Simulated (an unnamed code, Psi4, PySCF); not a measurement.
The cost of calculations on CH6GaN

CH6GaN has 9 atoms, and is taken here as neutral and with spin multiplicity 1. A run at the CCSD(T)/def2-TZVPP level (194 basis functions) finished in 39 s in the unnamed code, on 4 threads of an Arm Neoverse V2.

Neighbour distances include: Ga–N 1.81 Å, C–N 1.44 Å, Ga–H 1.56 Å, N–H 1.01 Å. The geometry need not be a minimum. Single points, run with the unnamed code. Each one ran with 4 threads of an Arm Neoverse V2.

Method     Basis                       Energy (hartree)  Correlation energy (hartree)  HOMO–LUMO gap (eV)  Wall time  Notes
BLYP-D4    def2-TZVPP (194 functions)  −2021.38939       –                             –                   1.1 s
PBE-D4     def2-TZVPP (194 functions)  −2020.93726       –                             –                   1.1 s
B97M-V     def2-TZVPP (194 functions)  −2020.97960       –                             –                   4.9 s
r²SCAN-D4  def2-TZVPP (194 functions)  −2021.28695       –                             –                   2.3 s
B3LYP-D4   def2-TZVPP (194 functions)  −2021.42322       –                             –                   1.7 s
PBE0-D4    def2-TZVPP (194 functions)  −2020.98842       –                             5.99                1.6 s
ωB97M-V    def2-TZVPP (194 functions)  −2021.19401       –                             –                   5.5 s
PBE-QIDH   def2-TZVPP (194 functions)  −2020.63544       –                             –                   2.8 s      11 frozen orbitals
MP2        def2-QZVPP (383 functions)  −2020.04198       −0.90465                      –                   11 s       11 frozen orbitals
RPA@PBE    def2-TZVPP (194 functions)  −2020.07276       −1.03403                      –                   2.9 s      11 frozen orbitals
CCSD(T)    def2-TZVPP (194 functions)  −2019.77147       −0.67992                      –                   39 s       11 frozen orbitals

With matching settings and hardware, PBE-QIDH/def2-TZVPP took about 2.6 times as long as PBE-D4/def2-TZVPP, RPA@PBE/def2-TZVPP about 2.6 times and CCSD(T)/def2-TZVPP about 35 times. No ratio to PBE-D4/def2-TZVPP is drawn for MP2/def2-QZVPP, since the runs differ in settings.

Neighbour distances include: Ga–N 1.81 Å, C–N 1.44 Å, Ga–H 1.56 Å, N–H 1.01 Å. Single points, run with PySCF 2.14.0. Settings: def2-TZVPP (194 functions). Each run used 1 thread of an Arm Neoverse V1.

Method     Energy (hartree)  Correlation energy (hartree)  HOMO–LUMO gap (eV)  Dipole (D)  Notes
PBE-D4     −2020.93726       –                             4.01                1.19
r²SCAN-D4  −2021.28696       –                             4.49                1.11
B3LYP-D4   −2021.42324       –                             5.53                1.03
B2PLYP     −2020.90490       –                             –                   –           11 frozen orbitals
MP2        −2019.72238       −0.63083                      –                   –           11 frozen orbitals

No ratio to PBE-D4 is drawn for the higher levels, since the runs differ in settings.

Neighbour distances include: Ga–N 1.81 Å, C–N 1.44 Å, Ga–H 1.56 Å, N–H 1.01 Å. Single points, computed with Psi4 1.11. Settings: density fitting. Each one ran with 2 threads of an Intel Xeon Platinum 8259CL (Cascade Lake).

Method     Basis                       Energy (hartree)  Correlation energy (hartree)  HOMO–LUMO gap (eV)  Dipole (D)  Notes
PBE-D4     def2-TZVPP (194 functions)  −2020.93735       –                             4.01                1.19
r²SCAN-D4  def2-TZVPP (194 functions)  −2021.28704       –                             4.49                1.11
B3LYP-D4   def2-TZVPP (194 functions)  −2021.42331       –                             5.53                1.03
MP2        def2-QZVPP (383 functions)  −2020.04170       −0.90447                      –                   –           11 frozen orbitals; density fitting for correlation
CCSD(T)    def2-TZVPP (194 functions)  −2019.77178       −0.68031                      –                   –           11 frozen orbitals; density fitting for correlation

No ratio to PBE-D4/def2-TZVPP is drawn for the higher levels, since the runs differ in settings.

The CCSD(T)/def2-TZVPP (unnamed code) run was launched with:
    dft run in.yaml --threads 4 --pin off --events-out ev --progress --plain --max-ram 9574MiB

Times are wall-clock times, each measured once on a host shared with other jobs, which makes it rough. The unnamed code was a development build of December 2026, and later builds may differ in speed. Unless noted, its times include a search for a lower state from other starts. Results belong to these settings; their convergence is not shown here.
